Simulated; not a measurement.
# Timings for C2H8FOSbSi: BLYP, CCSD(T) and more

C2H8FOSbSi (SMILES CC[O][Sb]([F])[SiH3]) has 14 atoms, and is taken here as neutral and with spin multiplicity 1. A run at the CCSD(T)/def2-SVP level (140 basis functions) finished in 40 s, on 4 threads of an Arm Neoverse V2. Every run below took under a minute.

Neighbour distances include: Si–Sb 2.60 Å, Sb–F 1.93 Å, Sb–O 1.95 Å, C–O 1.42 Å. Single points, run with an electronic-structure code. Settings: core potential. Hardware for each run: 4 threads of an Arm Neoverse V2.

| Method | Basis | Energy (hartree) | Correlation energy (hartree) | HOMO–LUMO gap (eV) | Dipole (D) | Wall time | Notes |
| --- | --- | --- | --- | --- | --- | --- | --- |
| BLYP-D4 | def2-TZVPP (328 functions) | −785.90303 | – | 3.84 | – | 4.2 s |  |
| revPBE-D4 | def2-TZVPP (328 functions) | −785.93075 | – | 3.90 | – | 4.2 s |  |
| B97M-V | def2-TZVPP (328 functions) | −785.86541 | – | 4.26 | – | 21 s |  |
| r²SCAN-D4 | def2-TZVPP (328 functions) | −785.93760 | – | 4.29 | 2.14 | 11 s | also forces |
| HSE06-D4 | def2-TZVPP (328 functions) | −785.58935 | – | 4.95 | – | 8.5 s |  |
| PBE0-D4 | def2-TZVPP (328 functions) | −785.61102 | – | 5.71 | – | 7.5 s |  |
| r²SCAN0-D4 | def2-TZVPP (328 functions) | −785.86643 | – | 5.98 | – | 13 s |  |
| PBE-QIDH | def2-TZVPP (328 functions) | −785.28128 | – | – | – | 15 s | 13 frozen orbitals |
| MP2 | def2-TZVPP (328 functions) | −784.34997 | −1.31265 | – | – | 11 s | 13 frozen orbitals |
| RPA@PBE | def2-TZVPP (328 functions) | −785.01177 | −2.06620 | – | – | 17 s | 13 frozen orbitals |
| CCSD(T) | def2-SVP (140 functions) | −783.56892 | −0.96399 | – | – | 40 s | 13 frozen orbitals |

On like hardware and at like settings, PBE-QIDH/def2-TZVPP took about 3.6 times as long as BLYP-D4/def2-TZVPP, MP2/def2-TZVPP about 2.5 times and RPA@PBE/def2-TZVPP about 4.0 times. No ratio to BLYP-D4/def2-TZVPP is drawn for r²SCAN-D4/def2-TZVPP or CCSD(T)/def2-SVP, since the runs differ in settings.

The CCSD(T)/def2-SVP run was launched with `dft run in.yaml --threads 4 --pin off --events-out ev --progress --plain --max-ram 11315MiB`.

Times are wall-clock times, each measured once on a shared host, where other jobs can slow it. The times of the program are those of a development build of December 2026. Unless noted, its times include a search for a lower state from other starts. The results hold for the settings shown, and need not be converged.
